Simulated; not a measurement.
# BaZrO3 at 3 levels of theory: results, times and hardware

The system is a periodic cell of composition BaZrO3. A run at the HSE06 level (40 atoms, 1×1×1 shifted k mesh) needed 16 s, on one NVIDIA H100 GPU and 2 threads of an AMD EPYC 7R13 (Zen 3). Every run below took under a minute.

Cell: 40 atoms, space group P1, edges of 8.362 Å, angles of 90°, 14.62 Å³ per atom. Single points with forces, populations and analysis of states, computed with an electronic-structure code. Settings: a 1×1×1 shifted k mesh; no spin polarisation; symmetry off.
- PBEsol (plane waves to 420 eV with PAW; also stress): 23 s on 2 threads of an AMD EPYC 7R13 (Zen 3); gap 2.65 eV, largest force 46.516 eV/Å
- r²SCAN (plane waves to 500 eV with PAW): 44 s on 2 threads of an AMD EPYC 7R13 (Zen 3); gap 3.04 eV, largest force 47.423 eV/Å
- HSE06 (plane waves to 420 eV with PAW): 16 s on one NVIDIA H100 GPU and 2 threads of an AMD EPYC 7R13 (Zen 3); gap 4.06 eV, largest force 47.282 eV/Å

No ratio to PBEsol is drawn for r²SCAN or HSE06, since the runs differ in hardware or settings. From PBEsol to HSE06 the gap goes from 2.65 to 4.06 eV. The forces show that the atoms are well away from equilibrium.

The HSE06 run was launched with `dft run in.yaml --threads 2 --pin off --max-ram 20900MiB --runs-dir r --events-out ev --progress --plain --backend cuda --devices 0, --max-vram 18GiB`.

Each time is the wall time of a single run on a shared host, where other jobs can slow it. Other jobs may have used the GPU too. The times of the program are those of a development build of December 2026. Gaps are read on the k mesh, which can miss the band edges. The 1×1×1 mesh is coarse, and a denser one would cost more. Results belong to these settings; their convergence is not shown here.
